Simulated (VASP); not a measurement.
# How long does r²SCAN take for Cs2LiYF6?

The system is a crystal of composition Cs2LiYF6. A run at the r²SCAN level (10 atoms, 4×4×4 k mesh) took 5.3 min in VASP, with 1 MPI rank on an Intel Xeon 6975P-C (Granite Rapids). Every run below took under ten minutes.

Cell: 10 atoms, space group Fm-3m, edges of 6.337 Å, angles of 60°, 17.99 Å³ per atom. Single points with forces and stress, run with VASP 6.6.1. Settings: a 4×4×4 k mesh; no spin polarisation.

| Method | Basis | Gap (eV) | Pressure (GPa) | Largest force (eV/Å) | Wall time | Hardware |
| --- | --- | --- | --- | --- | --- | --- |
| LDA | PAW (Cs_sv, F, Li_sv, Y_sv), 520 eV | 6.93 | – | 0.397 | 6.8 min | 1 MPI rank, Intel Xeon Platinum 8488C (Sapphire Rapids) |
| PBEsol | PAW (Cs_sv, F, Li_sv, Y_sv), 750 eV | 7.08 | −3.2 | 0.292 | 3.6 min | 1 MPI rank, Intel Xeon Platinum 8375C (Ice Lake) |
| r²SCAN | PAW (Cs_sv, F, Li_sv, Y_sv), 830 eV | 8.17 | −2.4 | 0.162 | 5.3 min | 1 MPI rank, Intel Xeon 6975P-C (Granite Rapids) |

No ratio to LDA is drawn for r²SCAN, since the runs differ in hardware and settings. The time of r²SCAN includes a first step with PBE, which took 84 s.

Each step of the r²SCAN run was launched with `mpirun -np 1 vasp_std > vasp.out`.

Times are wall-clock times, each measured once on a shared host, where other jobs can slow it. Gaps are read on the k mesh, which can miss the band edges. The results hold for the settings shown, and need not be converged.
